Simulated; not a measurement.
# What PBE and CCSDT(Q) cost for GaPNH

GaPNH has 4 atoms, and is taken here with a charge of +1 and with spin multiplicity 2. A run at the CCSDT(Q)/cc-pVDZ level (64 basis functions) took 1.9 min, on 1 thread of an Arm Neoverse V1. Every run below took under five minutes.

Neighbour distances: Ga–N 1.93 Å, P–N 1.68 Å, N–H 1.02 Å. Single points, run with an electronic-structure code. Settings: cc-pVDZ (64 functions). Each run used 1 thread of an Arm Neoverse V1.

| Method | Energy (hartree) | Correlation energy (hartree) | Wall time | Notes |
| --- | --- | --- | --- | --- |
| LDA | −2316.49825 | – | 5.5 s | unrestricted |
| PBE | −2320.73089 | – | 13 s | unrestricted |
| r²SCAN | −2321.16324 | – | 26 s | unrestricted; also forces |
| HF | −2318.73920 | – | 6.5 s | unrestricted |
| B3LYP | −2321.30966 | – | 4.6 s | unrestricted |
| PBE0 | −2320.79118 | – | 5.5 s | unrestricted; also forces |
| ωB97M-V | −2321.10434 | – | 21 s | unrestricted; also forces |
| B2PLYP | −2320.64860 | – | 10 s | 20 frozen orbitals; unrestricted |
| RPA@PBE | −2319.20080 | −0.50628 | 20 s | 20 frozen orbitals; unrestricted |
| CCSD(T) | −2319.07602 | −0.34485 | 25 s | 20 frozen orbitals; restricted open-shell; also forces |
| CCSDT(Q) | −2319.07851 | −0.33930 | 1.9 min | 20 frozen orbitals; unrestricted |

No ratio to PBE is drawn for the higher levels, because of different settings or searches for a lower state. ⟨S²⟩ of the unrestricted determinant reaches 1.06, against 0.75 for a pure spin state. The T1 diagnostic reaches 0.060, so coupled cluster is less dependable here than usual.

The CCSDT(Q) run was launched with `dft run in.yaml --threads 1 --pin off --events-out ev --progress --plain --max-ram 2393MiB`.

Each time is the wall time of a single run on a shared host, where other jobs can slow it. The program was a development build of December 2026, and later builds may differ in speed. Unless noted, its times include a search for a lower state from other starts. Results belong to these settings; their convergence is not shown here.
